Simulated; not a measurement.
# What PBEsol and r²SCAN cost for Ni3Si4

The system is a crystal of composition Ni3Si4. A relaxation of cell and atoms at the r²SCAN level (7 atoms, 10×10×8 k mesh) finished in 4.0 min, on 2 threads of an AMD EPYC 7R43 (Zen 3).

Starting cell: 7 atoms, space group C2/m, edges of 5.671, 5.671 and 4.645 Å, angles of 103.7°, 103.7° and 37.2°, 12.49 Å³ per atom. Relaxation of cell and atoms, run with an electronic-structure code. Further output: fields on a grid. Settings: plane waves to 500 eV with PAW; a 10×10×8 k mesh; no spin polarisation. r²SCAN took 4.0 min on 2 threads of an AMD EPYC 7R43 (Zen 3). Result: relaxed volume 12.49 Å³/atom, no gap.

Starting cell: 7 atoms, space group C2/m, edges of 5.659, 5.659 and 4.649 Å, angles of 103.7°, 103.7° and 37.1°, 12.42 Å³ per atom. Relaxation of cell and atoms, run with an electronic-structure code. Settings: plane waves to 420 eV with PAW; a 10×10×8 k mesh; no spin polarisation. PBEsol took 62 s on 2 threads of an Intel Xeon 6975P-C (Granite Rapids). Result: relaxed volume 12.41 Å³/atom, no gap.

The r²SCAN run was launched with `dft run input.yaml --threads 2 --pin off --max-ram 5120MiB --backend cpu --events-out ev --progress --plain --runs-dir out`.

Each time is the wall time of a single run on a host shared with other jobs, which makes it rough. The program was a development build of December 2026, and later builds may differ in speed. Results belong to these settings; their convergence is not shown here.
